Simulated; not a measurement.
# The cost of calculations on MoHSO2F

MoHSO2F (SMILES [O]=[Mo]([OH])([F])=[S]) has 6 atoms, and is taken here as neutral and with spin multiplicity 3, which need not be its ground state. A run at the CCSD(T)/def2-SVP level (96 basis functions) needed 57 s, on 2 threads of an Arm Neoverse V2. Every run below took under five minutes.

Neighbour distances: Mo–S 2.33 Å, Mo–F 1.86 Å, Mo–O 1.66 to 1.87 Å, O–H 0.97 Å. Single points, run with an electronic-structure code. Settings: unrestricted; core potential. Each run used 2 threads of an Arm Neoverse V2.

| Method | Basis | Energy (hartree) | Correlation energy (hartree) | Wall time | Notes |
| --- | --- | --- | --- | --- | --- |
| MP2 | def2-TZVPP (205 functions) | −716.44723 | −1.42268 | 41 s | 8 frozen orbitals |
| CCSD(T) | def2-SVP (96 functions) | −715.60974 | −1.07753 | 57 s | 8 frozen orbitals |

No ratio is drawn from the two times, since the runs differ in settings.

Another geometry was used too. Neighbour distances: Mo–S 2.10 Å, Mo–F 1.84 Å, Mo–O 1.66 to 1.86 Å, O–H 0.96 Å. Single point, computed with an electronic-structure code. Settings: def2-TZVPD (215 functions); unrestricted; density fitting; core potential. HSE06 took 60 s on 4 threads of an Arm Neoverse V1. Result: energy −717.07769 hartree.

The CCSD(T)/def2-SVP run was launched with `dft run input.yaml --threads 2 --pin off --max-ram 5220MiB --events-out events.jsonl --progress --plain --runs-dir runs`.

Each time is the wall time of a single run on a host shared with other jobs, which makes it rough. The program was a development build of December 2026, and later builds may differ in speed. Unless noted, its times include a search for a lower state from other starts. The results hold for the settings shown, and need not be converged.
